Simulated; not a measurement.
Timings for CH5NOSSi: LDA, CCSD(T) and more

CH5NOSSi (SMILES N[SiH](O)C=S) has 10 atoms, and is taken here as neutral and with spin multiplicity 1. A run at the CCSD(T)/def2-TZVPP level (247 basis functions) finished in 2.0 min, on 4 threads of an Arm Neoverse V1. Every run below took under five minutes.

Neighbour distances include: Si–O 1.64 Å, C–S 1.61 Å, Si–N 1.70 Å, Si–C 1.88 Å. Single points, run with an electronic-structure code. Each one ran with 4 threads of an Arm Neoverse V1.

Method     Basis                       Energy (hartree)  Correlation energy (hartree)  HOMO–LUMO gap (eV)  Dipole (D)  Wall time  Notes
LDA        def2-TZVPP (247 functions)  −855.04091        –                             1.43                –           1.4 s
revPBE-D4  def2-TZVPP (247 functions)  −858.76549        –                             1.54                –           1.9 s
B97M-V     def2-TZVPP (247 functions)  −858.72317        –                             1.94                –           8.5 s
r²SCAN-D4  def2-TZVPP (247 functions)  −858.78869        –                             1.80                2.20        4.6 s      also forces
BHLYP-D4   def2-TZVPP (247 functions)  −858.84751        –                             5.85                –           3.2 s
HSE06-D4   def2-TZVPP (247 functions)  −858.46019        –                             2.88                –           3.2 s
PBE0-D4    def2-TZVPP (247 functions)  −858.48288        –                             3.66                –           2.9 s
PBE-QIDH   def2-TZVPP (247 functions)  −858.28402        –                             –                   –           6.0 s      13 frozen orbitals
MP2        def2-QZVPP (461 functions)  −857.71623        −0.97026                      –                   –           22 s       13 frozen orbitals
RPA@PBE    def2-TZVPP (247 functions)  −858.11511        −1.45940                      –                   –           6.5 s      13 frozen orbitals
CCSD(T)    def2-TZVPP (247 functions)  −857.69753        −0.98043                      –                   –           2.0 min    13 frozen orbitals

At the same numerical settings on the same kind of machine, PBE-QIDH/def2-TZVPP took about 4.1 times as long as LDA/def2-TZVPP, RPA@PBE/def2-TZVPP about 4.5 times and CCSD(T)/def2-TZVPP about 83 times. No ratio to LDA/def2-TZVPP is drawn for r²SCAN-D4/def2-TZVPP or MP2/def2-QZVPP, since the runs differ in settings.

The CCSD(T)/def2-TZVPP run was launched with:
    dft run in.yaml --threads 4 --pin off --events-out ev --progress --plain --max-ram 10444MiB

Times are wall-clock times, each measured once on a shared host, where other jobs can slow it. The times of the program are those of a development build of December 2026. Unless noted, its times include a search for a lower state from other starts. The results hold for the settings shown, and need not be converged.
